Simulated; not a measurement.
What HF and r²SCAN cost for AlSnGeH2O

AlSnGeH2O has 6 atoms, and is taken here with a charge of +1 and with spin multiplicity 1. A run at the r²SCAN-D4/def2-SVP level (100 basis functions) needed 3.3 s, on 1 thread of an Intel Xeon Platinum 8375C (Ice Lake). Every run below took under ten seconds.

Neighbour distances: Sn–O 2.06 Å, Al–Ge 2.56 Å, Al–O 1.65 Å, Ge–H 1.74 to 1.75 Å. Single points, run with an electronic-structure code. Each one ran with 1 thread of an Intel Xeon Platinum 8375C (Ice Lake).

Method     Basis                     Energy (hartree)  HOMO–LUMO gap (eV)  Wall time  Notes
r²SCAN-D4  def2-SVP (100 functions)  −2609.54653       2.07                3.3 s      no search from other starts; core potential
HF         STO-3G (61 functions)     −8328.85652       –                   2.3 s

No cost ratio is given, since the runs differ in settings.

The r²SCAN-D4/def2-SVP run was launched with:
    dft run input.yaml --threads 1 --pin off --max-ram 2610MiB --events-out events.jsonl --progress --plain --runs-dir runs

Each time is the wall time of a single run on a host shared with other jobs, which makes it rough. The program was a development build of December 2026, and later builds may differ in speed. Unless noted, its times include a search for a lower state from other starts. The results hold for the settings shown, and need not be converged.
